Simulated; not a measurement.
# What PBE and CCSD(T) cost for TlH2

TlH2 has 3 atoms, and is taken here as neutral and with spin multiplicity 2. A run at the CCSD(T)/def2-TZVPD level (74 basis functions) took 1.2 s, on 4 threads of an Intel Xeon at 2.8 GHz, building on an earlier run. Every run below took under ten seconds.

Neighbour distances: Tl–H 1.80 Å. Single points, run with an electronic-structure code. Settings: unrestricted; no search from other starts; core potential; started from an earlier run. Hardware for each run: 4 threads of an Intel Xeon at 2.8 GHz.

| Method | Basis | Energy (hartree) | Correlation energy (hartree) | Dipole (D) | Wall time | Notes |
| --- | --- | --- | --- | --- | --- | --- |
| BLYP-D4 | def2-TZVP (62 functions) | −173.61594 | – | – | 0.40 s |  |
| PBE-D4 | def2-TZVP (62 functions) | −173.66799 | – | 0.41 | 0.45 s | also forces |
| B97M-V | def2-TZVP (62 functions) | −173.63334 | – | – | 1.1 s |  |
| r²SCAN-D4 | def2-TZVP (62 functions) | −173.71662 | – | – | 0.75 s |  |
| HSE06-D4 | def2-TZVP (62 functions) | −173.63173 | – | – | 0.50 s |  |
| r²SCAN0-D4 | def2-TZVP (62 functions) | −173.65677 | – | – | 0.75 s |  |
| ωB97M-V | def2-TZVP (62 functions) | −173.54508 | – | – | 1.1 s |  |
| MP2 | def2-TZVP (62 functions) | −172.96465 | −0.36470 | – | 0.35 s | 4 frozen orbitals |
| RPA@PBE | def2-TZVP (62 functions) | −173.08479 | −0.51039 | – | 0.60 s | 4 frozen orbitals |
| CCSD(T) | def2-TZVPD (74 functions) | −172.96834 | −0.36816 | – | 1.2 s | 4 frozen orbitals |

No ratio to PBE-D4/def2-TZVP is drawn for the higher levels, since the runs differ in settings.

The CCSD(T)/def2-TZVPD run was launched with `dft run in.yaml --threads 4 --pin off --events-out ev --progress --plain --max-ram 3916MiB`.

Each time is the wall time of a single run on a host shared with other jobs, which makes it rough. The program was a development build of December 2026, and later builds may differ in speed. The results hold for the settings shown, and need not be converged.
